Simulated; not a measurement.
# The cost of calculations on C2H2LiP

C2H2LiP has 6 atoms, and is taken here as neutral and with spin multiplicity 1. A run at the r²SCAN-D4/def2-SVP level (65 basis functions) finished in 1.6 s, on 2 threads of an Arm Neoverse V1. Every run below took under ten seconds.

Neighbour distances include: C–P 1.68 Å, Li–P 2.61 Å, C–C 1.22 Å, Li–C 2.18 to 2.46 Å. Single points, run with an electronic-structure code. Each one ran with 2 threads of an Arm Neoverse V1.
- r²SCAN-D4 (def2-SVP, 65 functions; no search from other starts): 1.6 s; energy −425.84769 hartree
- HF (STO-3G, 26 functions): 0.12 s; energy −420.05788 hartree

No cost ratio is given, since the runs differ in settings.

The r²SCAN-D4/def2-SVP run was launched with `dft run input.yaml --threads 2 --pin off --max-ram 4350MiB --events-out events.jsonl --progress --plain --runs-dir runs`.

Times are wall-clock times, each measured once on a shared host, where other jobs can slow it. The program was a development build of December 2026, and later builds may differ in speed. Unless noted, its times include a search for a lower state from other starts. Results belong to these settings; their convergence is not shown here.
